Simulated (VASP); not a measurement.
Re at 2 levels of theory: results, times and hardware

The system is a crystal of composition Re. A run at the r²SCAN level (1 atom, 16×16×14 k mesh) finished in 8.9 min in VASP, with 1 MPI rank on an Intel Xeon. Every run below took under ten minutes.

Cell: 1 atom, space group I4/mmm, edges of 2.678 Å, angles of 104.7°, 104.7° and 119.6°, 14.44 Å³ per atom. Single points, run with VASP 6.6.1. Settings: no spin polarisation.

Method  Basis             k mesh    Gap (eV)  Pressure (GPa)  Wall time  Hardware                           Notes
RPBE    PAW (Re), 520 eV  8×8×8     none      25.8            7.7 s      1 MPI rank, AMD EPYC 7R13 (Zen 3)
r²SCAN  PAW (Re), 660 eV  16×16×14  none      16.1            8.9 min    1 MPI rank, Intel Xeon             symmetry off

No ratio is drawn from the two times, since the runs differ in hardware and settings. The time of r²SCAN includes a first step with PBE, which took 2.6 min.

Each step of the r²SCAN run was launched with:
    mpirun -np 1 vasp_std > vasp.out

Times are wall-clock times, each measured once on a shared host, where other jobs can slow it. Results belong to these settings; their convergence is not shown here.
